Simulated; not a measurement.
# What PBE and CCSD(T) cost for CH7AlO2Si

CH7AlO2Si has 12 atoms, and is taken here as neutral and with spin multiplicity 1. A run at the CCSD(T)/def2-TZVPP level (275 basis functions) needed 3.0 min, on 4 threads of an Arm Neoverse V2.

Neighbour distances include: Al–Si 2.46 Å, Si–O 1.72 Å, Al–O 2.00 Å, C–O 1.35 to 1.48 Å. Single points, computed with an electronic-structure code. Each run used 4 threads of an Arm Neoverse V2.

| Method | Basis | Energy (hartree) | Correlation energy (hartree) | HOMO–LUMO gap (eV) | Dipole (D) | Wall time | Notes |
| --- | --- | --- | --- | --- | --- | --- | --- |
| PBE-D4 | def2-TZVPP (275 functions) | −724.30986 | – | 4.39 | 3.60 | 2.7 s | also forces |
| r²SCAN-D4 | def2-TZVPP (275 functions) | −724.65949 | – | 5.00 | 3.69 | 5.5 s | also forces |
| PBE0-D4 | def2-TZVPP (275 functions) | −724.36930 | – | 6.30 | – | 3.3 s |  |
| ωB97M-V | def2-TZVPP (275 functions) | −724.69759 | – | 9.88 | 3.67 | 13 s | also forces |
| ωB97X-V | def2-TZVPP (275 functions) | −724.66522 | – | 10.47 | – | 8.5 s |  |
| B2PLYP | def2-TZVPP (275 functions) | −724.43465 | – | – | – | 6.0 s | 13 frozen orbitals |
| MP2 | def2-QZVPP (521 functions) | −723.59390 | −0.91946 | – | – | 24 s | 13 frozen orbitals |
| CCSD(T) | def2-TZVPP (275 functions) | −723.58404 | −0.93492 | – | – | 3.0 min | 13 frozen orbitals |

At the same numerical settings on the same kind of machine, r²SCAN-D4/def2-TZVPP took about 2.1 times as long as PBE-D4/def2-TZVPP, and ωB97M-V/def2-TZVPP about 4.7 times. No ratio to PBE-D4/def2-TZVPP is drawn for the other higher levels, since the runs differ in settings.

The CCSD(T)/def2-TZVPP run was launched with `dft run in.yaml --threads 4 --pin off --events-out ev --progress --plain --max-ram 10444MiB`.

Each time is the wall time of a single run on a shared host, where other jobs can slow it. The times of the program are those of a development build of December 2026. Unless noted, its times include a search for a lower state from other starts. The results hold for the settings shown, and need not be converged.
